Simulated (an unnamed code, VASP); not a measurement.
# The cost of calculations on AlSi16

The system is a supercell of composition AlSi16. A relaxation of the atoms at the r²SCAN level (17 atoms, 2×2×2 k mesh) finished in 2.4 min in the unnamed code, on 4 threads of an AMD EPYC 7R32 (Zen 2).

Starting cell: 17 atoms, edges of 7.679 Å, angles of 60°, 18.84 Å³ per atom. Relaxation of the atoms, run with the unnamed code. Further output: fields on a grid. Settings: plane waves to 500 eV with PAW (an earlier set); a 2×2×2 k mesh; spin-polarised. r²SCAN took 2.4 min on 4 threads of an AMD EPYC 7R32 (Zen 2). Result: no gap.

Starting cell: 17 atoms, edges of 7.679 Å, angles of 60°, 18.84 Å³ per atom. Its atoms' positions may differ from those above. Relaxation of the atoms, run with VASP 6.6.1. Further output: populations. Settings: plane waves to 520 eV with PAW (Al, Si); a 2×2×2 k mesh; spin-polarised; PBE. Result: no gap.

The r²SCAN run was launched with `dft run input.yaml --threads 4 --pin off --max-ram 10240MiB --backend cpu --events-out ev --progress --plain --runs-dir out`.

Times are wall-clock times, each measured once on a host shared with other jobs, which makes it rough. The unnamed code was a development build of December 2026, and later builds may differ in speed. The 2×2×2 mesh is coarse, and a denser one would cost more. Some runs may not have reached the lowest state. Results belong to these settings; their convergence is not shown here.
